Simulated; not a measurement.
# Timings for C5H9ClOS: r²SCAN, CCSD(T) and more

C5H9ClOS (SMILES CCC(=S)OCCCl) has 17 atoms, and is taken here as neutral and with spin multiplicity 1. A run at the CCSD(T)/def2-SVP level (165 basis functions) finished in 59 s, on 4 threads of an Arm Neoverse V2. Every run below took under a minute.

Neighbour distances include: C–Cl 1.78 Å, C–S 1.63 Å, C–O 1.33 to 1.41 Å, C–C 1.50 to 1.53 Å. Single points, computed with an electronic-structure code. Hardware for each run: 4 threads of an Arm Neoverse V2.

| Method | Basis | Energy (hartree) | Correlation energy (hartree) | Wall time | Notes |
| --- | --- | --- | --- | --- | --- |
| MP2 | def2-TZVPP (396 functions) | −1128.03466 | −1.44275 | 13 s | 16 frozen orbitals |
| CCSD(T) | def2-SVP (165 functions) | −1127.25212 | −1.26129 | 59 s | 16 frozen orbitals |

No ratio is drawn from the two times, since the runs differ in settings.

Another geometry was used too. Neighbour distances include: C–Cl 1.78 Å, C–S 1.63 Å, C–O 1.33 to 1.42 Å, C–C 1.50 to 1.53 Å. Single point, computed with an electronic-structure code. Settings: def2-SVP (165 functions); no search from other starts. r²SCAN-D4 took 2.4 s on 4 threads of an Arm Neoverse V2. Result: energy −1128.86644 hartree.

The CCSD(T)/def2-SVP run was launched with `dft run input.yaml --threads 4 --pin off --max-ram 7830MiB --events-out events.jsonl --progress --plain --runs-dir runs`.

Times are wall-clock times, each measured once on a shared host, where other jobs can slow it. The times of the program are those of a development build of December 2026. Unless noted, its times include a search for a lower state from other starts. The results hold for the settings shown, and need not be converged.
